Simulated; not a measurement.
# What PBE and CCSD(T) cost for C2H5FSSi

C2H5FSSi (SMILES FC=C([SiH3])S) has 10 atoms, and is taken here as neutral and with spin multiplicity 1. A run at the CCSD(T)/def2-TZVPP level (247 basis functions) took 1.7 min, on 4 threads of an Arm Neoverse V2. Every run below took under five minutes.

Neighbour distances include: C–S 1.75 Å, Si–C 1.88 Å, C–F 1.34 Å, C–C 1.33 Å. Single points, run with an electronic-structure code. Each run used 4 threads of an Arm Neoverse V2.

| Method | Basis | Energy (hartree) | Correlation energy (hartree) | HOMO–LUMO gap (eV) | Dipole (D) | Wall time | Notes |
| --- | --- | --- | --- | --- | --- | --- | --- |
| PBE-D4 | def2-TZVPP (247 functions) | −866.29347 | – | 3.95 | 1.19 | 1.9 s | also forces |
| r²SCAN-D4 | def2-TZVPP (247 functions) | −866.66555 | – | 4.32 | 1.22 | 3.9 s | also forces |
| B3LYP-D4 | def2-TZVPP (247 functions) | −866.86405 | – | 5.57 | 1.22 | 3.8 s | also forces |
| PBE0-D4 | def2-TZVPP (247 functions) | −866.35954 | – | 5.99 | – | 2.6 s |  |
| ωB97X-V | def2-TZVPP (247 functions) | −866.64332 | – | 10.41 | – | 6.0 s |  |
| B2PLYP | def2-TZVPP (247 functions) | −866.43244 | – | – | – | 4.3 s | 13 frozen orbitals |
| MP2 | def2-QZVPP (461 functions) | −865.57413 | −0.93868 | – | – | 17 s | 13 frozen orbitals |
| CCSD(T) | def2-TZVPP (247 functions) | −865.56307 | −0.95567 | – | – | 1.7 min | 13 frozen orbitals |

With matching settings and hardware, r²SCAN-D4/def2-TZVPP took about 2.0 times as long as PBE-D4/def2-TZVPP, and B3LYP-D4/def2-TZVPP about 2.0 times. No ratio to PBE-D4/def2-TZVPP is drawn for the other higher levels, since the runs differ in settings.

The CCSD(T)/def2-TZVPP run was launched with `dft run in.yaml --threads 4 --pin off --events-out ev --progress --plain --max-ram 10444MiB`.

Each time is the wall time of a single run on a host shared with other jobs, which makes it rough. The times of the program are those of a development build of December 2026. Unless noted, its times include a search for a lower state from other starts. The results hold for the settings shown, and need not be converged.
